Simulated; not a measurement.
The cost of calculations on C3H9CeO3

C3H9CeO3 has 16 atoms, and is taken here with a charge of +1 and with spin multiplicity 1. A run at the PBE0-D4/def2-TZVP level (333 basis functions) needed 14 s, on 4 threads of an Intel Xeon Platinum 8375C (Ice Lake). Every run below took under a minute.

Neighbour distances: Ce–O 2.11 to 2.12 Å, Ce–C 3.49 Å, C–O 1.39 Å, C–H 1.12 Å. Single points, computed with an electronic-structure code. Settings: def2-TZVP (333 functions); no search from other starts; core potential. Hardware for each run: 4 threads of an Intel Xeon Platinum 8375C (Ice Lake).

Method   Energy (hartree)  HOMO–LUMO gap (eV)  Wall time  Notes
PBE-D4   −820.10785        1.62                7.0 s      started from an earlier run
PBE0-D4  −820.05841        3.86                14 s
ωB97M-V  −820.29520        8.34                28 s       started from an earlier run

No ratio to PBE-D4 is drawn for PBE0-D4 or ωB97M-V, because of different settings or a start from an earlier run.

The PBE0-D4 run was launched with:
    dft run in.yaml --threads 4 --pin off --events-out ev --progress --plain --max-ram 6963MiB

Times are wall-clock times, each measured once on a host shared with other jobs, which makes it rough. The program was a development build of December 2026, and later builds may differ in speed. The results hold for the settings shown, and need not be converged.
